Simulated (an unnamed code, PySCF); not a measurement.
# Timings for B2Si2H8: r²SCAN and more

B2Si2H8 (SMILES BB([SiH3])[SiH3]) has 12 atoms, and is taken here as neutral and with spin multiplicity 1.

Neighbour distances: B–Si 1.97 Å, B–B 1.59 Å, Si–H 1.47 to 1.48 Å, B–H 1.18 Å. Single points, computed with the unnamed code. Each run used 2 threads of an Intel Xeon 6975P-C (Granite Rapids).
- r²SCAN-D4 (def2-SVP, 104 functions; no search from other starts): 0.92 s; energy −633.09654 hartree, HOMO–LUMO gap 3.90 eV
- HF (STO-3G, 36 functions): 0.12 s; energy −624.56613 hartree

No ratio is drawn from the two times, since the runs differ in settings.

Another geometry was used too. Neighbour distances: B–Si 2.02 Å, B–B 1.61 Å, Si–H 1.50 Å, B–H 1.21 Å. NMR calculation with field gradients and fields on a grid, computed with PySCF 2.14.0 (with in-house routines). Settings: pcSseg-2 (270 functions); density fitting; PBE0. Result: mean H shielding 25.83 ppm, HOMO–LUMO gap 5.48 eV.

The r²SCAN-D4/def2-SVP run was launched with `dft run input.yaml --threads 2 --pin off --max-ram 4350MiB --events-out events.jsonl --progress --plain --runs-dir runs`.

Each time is the wall time of a single run on a host shared with other jobs, which makes it rough. The times of the unnamed code are those of a development build of December 2026. Unless noted, its times include a search for a lower state from other starts. The results hold for the settings shown, and need not be converged.
